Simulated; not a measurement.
# How long does HSE06 take for CdC62?

The system is a supercell of composition CdC62 with a charge of −1 per cell. A run at the HSE06 level (63 atoms, 1×1×1 shifted k mesh) finished in 43 s, on one NVIDIA H100 GPU and 2 threads of an AMD EPYC 7R13 (Zen 3).

Cell: 63 atoms, edges of 7.108 Å, angles of 90°, 5.70 Å³ per atom. Single points with forces, populations and analysis of states, computed with an electronic-structure code. Settings: a 1×1×1 shifted k mesh; spin-polarised; symmetry off. Each run used one NVIDIA H100 GPU and 2 threads of an AMD EPYC 7R13 (Zen 3).

| Method | Basis | Gap (eV) | Largest force (eV/Å) | Net moment (μB) | Wall time | Notes |
| --- | --- | --- | --- | --- | --- | --- |
| r²SCAN | PAW, 500 eV | none | 0.080 | 1.00 | 8.2 s |  |
| HSE06 | PAW, 420 eV | – | 0.650 | – | 43 s | also fields on a grid |

No cost ratio is given, since the runs differ in settings. At one k point in this cell, the results of HSE06 may be off.

The HSE06 run was launched with `dft run in.yaml --threads 2 --pin off --max-ram 30400MiB --runs-dir r --events-out ev --progress --plain --backend cuda --devices 0, --max-vram 18GiB`.

Each time is the wall time of a single run on a shared host, where other jobs can slow it. Other jobs may have used the GPU too. The program was a development build of December 2026, and later builds may differ in speed. With spin, its times can include a search for a lower state. The 1×1×1 mesh is coarse, and a denser one would cost more. Results belong to these settings; their convergence is not shown here.
